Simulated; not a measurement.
The cost of calculations on CH5BrFNSi

CH5BrFNSi (SMILES NC[SiH](F)Br) has 10 atoms, and is taken here as neutral and with spin multiplicity 1. A run at the CCSD(T)/def2-TZVPP level (253 basis functions) needed 4.3 min, on 4 threads of an Arm Neoverse V2. Every run below took under five minutes.

Neighbour distances include: Si–Br 2.22 Å, Si–F 1.60 Å, Si–C 1.87 Å, C–N 1.46 Å. Single points, computed with an electronic-structure code. Each one ran with 4 threads of an Arm Neoverse V2.

Method     Basis                       Energy (hartree)  Correlation energy (hartree)  HOMO–LUMO gap (eV)  Dipole (D)  Wall time  Notes
BLYP-D4    def2-TZVPP (253 functions)  −3059.55557       –                             4.93                –           2.1 s
revPBE-D4  def2-TZVPP (253 functions)  −3059.24105       –                             5.01                –           2.1 s
B97M-V     def2-TZVPP (253 functions)  −3058.98645       –                             5.66                –           9.5 s
r²SCAN-D4  def2-TZVPP (253 functions)  −3059.43420       –                             5.66                1.04        5.0 s      also forces
BHLYP-D4   def2-TZVPP (253 functions)  −3059.47815       –                             9.43                –           3.5 s
HSE06-D4   def2-TZVPP (253 functions)  −3058.93645       –                             6.46                –           3.8 s
PBE0-D4    def2-TZVPP (253 functions)  −3058.94829       –                             7.23                –           3.4 s
PBE-QIDH   def2-TZVPP (253 functions)  −3058.52599       –                             –                   –           6.0 s      17 frozen orbitals
MP2        def2-QZVPP (480 functions)  −3057.70869       −1.41098                      –                   –           27 s       17 frozen orbitals
RPA@PBE    def2-TZVPP (253 functions)  −3057.78493       −1.62007                      –                   –           6.0 s      17 frozen orbitals
CCSD(T)    def2-TZVPP (253 functions)  −3057.33051       −1.10081                      –                   –           4.3 min    17 frozen orbitals

On like hardware and at like settings, PBE-QIDH/def2-TZVPP took about 2.9 times as long as BLYP-D4/def2-TZVPP, RPA@PBE/def2-TZVPP about 2.9 times and CCSD(T)/def2-TZVPP about 120 times. No ratio to BLYP-D4/def2-TZVPP is drawn for r²SCAN-D4/def2-TZVPP or MP2/def2-QZVPP, since the runs differ in settings.

The CCSD(T)/def2-TZVPP run was launched with:
    dft run in.yaml --threads 4 --pin off --events-out ev --progress --plain --max-ram 10444MiB

Each time is the wall time of a single run on a shared host, where other jobs can slow it. The program was a development build of December 2026, and later builds may differ in speed. Unless noted, its times include a search for a lower state from other starts. The results hold for the settings shown, and need not be converged.
